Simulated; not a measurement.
# How long does HSE06 take for Cd8Te3Se5?

The system is a periodic cell of composition Cd8Te3Se5. A run at the HSE06 level (128 atoms, 1×1×1 k mesh) finished in 6.1 min, on one NVIDIA GB200 GPU and 8 threads of an Arm Neoverse V2. Every run below took under ten minutes.

Cell: 128 atoms, space group P1, edges of 17.630 Å, angles of 60°, 30.27 Å³ per atom. Single point with forces, populations and analysis of states, computed with an electronic-structure code. Settings: plane waves to 420 eV with PAW; a 1×1×1 k mesh; no spin polarisation. HSE06 took 6.1 min on one NVIDIA GB200 GPU and 8 threads of an Arm Neoverse V2. Result: gap 1.39 eV, largest force 0.055 eV/Å.

Starting cell: 128 atoms, space group P1, edges of 17.637 Å, angles of 60°, 30.31 Å³ per atom. Relaxation of the atoms and part of the cell, run with an electronic-structure code. Further output: populations. Settings: plane waves to 420 eV with PAW; a 1×1×1 shifted k mesh; no spin polarisation. PBEsol took 12 s on one NVIDIA GB200 GPU and 8 threads of an Arm Neoverse V2. Result: relaxed volume 30.27 Å³/atom, gap 1.38 eV.

The HSE06 run was launched with `dft run in.yaml --threads 8 --pin off --max-ram 118750MiB --runs-dir r --events-out ev --progress --plain --backend cuda --devices 0, --max-vram 170GiB`.

Times are wall-clock times, each measured once on a host shared with other jobs, which makes it rough. Other jobs may have used the GPU too. The times of the program are those of a development build of December 2026. Gaps are read on the k mesh, which can miss the band edges. The results hold for the settings shown, and need not be converged.
